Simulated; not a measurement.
CH7NSiZn: results and run times by method

CH7NSiZn has 11 atoms, and is taken here with a charge of −1 and with spin multiplicity 2. A run at the MP2/def2-SVP level (112 basis functions) needed 6.0 s, on 4 threads of an Intel Xeon Platinum 8488C (Sapphire Rapids).

Neighbour distances: Zn–N 2.28 Å, Si–N 2.14 Å, Zn–H 1.90 Å, N–H 1.26 Å. No bond of normal length joins its 7 pieces, which come within 1.37 Å. The geometry need not be a minimum. Single point, run with an electronic-structure code. Settings: def2-TZVPD (231 functions); unrestricted. SVWN5 took 3.9 s on 4 threads of an Intel Xeon Platinum 8488C (Sapphire Rapids). Result: energy −2160.87043 hartree.

Another geometry was used too. Neighbour distances include: Zn–N 1.99 Å, Si–N 1.30 Å, Si–C 1.96 Å, Zn–H 1.62 Å. No bond of normal length joins CH6NSiZn and H, which come within 1.37 Å. The geometry need not be a minimum. Single point with forces, run with an electronic-structure code. Settings: def2-SVP (112 functions); unrestricted. MP2 (12 frozen orbitals) took 6.0 s on 4 threads of an Intel Xeon Platinum 8488C (Sapphire Rapids). Result: energy −2163.19276 hartree, correlation energy −0.80254 hartree.

The MP2/def2-SVP run was launched with:
    dft run in.yaml --threads 4 --pin off --events-out ev --progress --plain --max-ram 10444MiB

Each time is the wall time of a single run on a host shared with other jobs, which makes it rough. The times of the program are those of a development build of December 2026. Unless noted, its times include a search for a lower state from other starts. The results hold for the settings shown, and need not be converged.
